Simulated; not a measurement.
TiPo: results and run times by method

The system is a crystal of composition TiPo. A relaxation at fixed volume at the r²SCAN-D4 level (4 atoms, 8×8×4 k mesh) finished in 38 s, on 4 threads of an Intel Xeon at 2.6 GHz (Ice Lake), building on an earlier run.

Starting cell: 4 atoms, space group P6_3/mmc, edges of 3.723, 3.723 and 7.551 Å, angles of 90°, 90° and 120°, 22.66 Å³ per atom. Relaxations at fixed volume, run with an electronic-structure code. Further output: populations. Settings: plane waves to 600 eV with PAW; an 8×8×4 k mesh; spin-polarised; started from an earlier run. Each one ran with 4 threads of an Intel Xeon at 2.6 GHz (Ice Lake).

Method         Gap (eV)  Wall time
PBEsol-D3(BJ)  none      14 s
r²SCAN-D4      none      38 s

No cost ratio is given, because of a start from an earlier run.

The r²SCAN-D4 run was launched with:
    dft run input.yaml --threads 4 --pin off --max-ram 6144MiB --backend cpu --events-out ev --progress --plain --runs-dir out

Times are wall-clock times, each measured once on a shared host, where other jobs can slow it. The times of the program are those of a development build of December 2026. With spin, its times can include a search for a lower state. Some runs may not have reached the lowest state. Results belong to these settings; their convergence is not shown here.
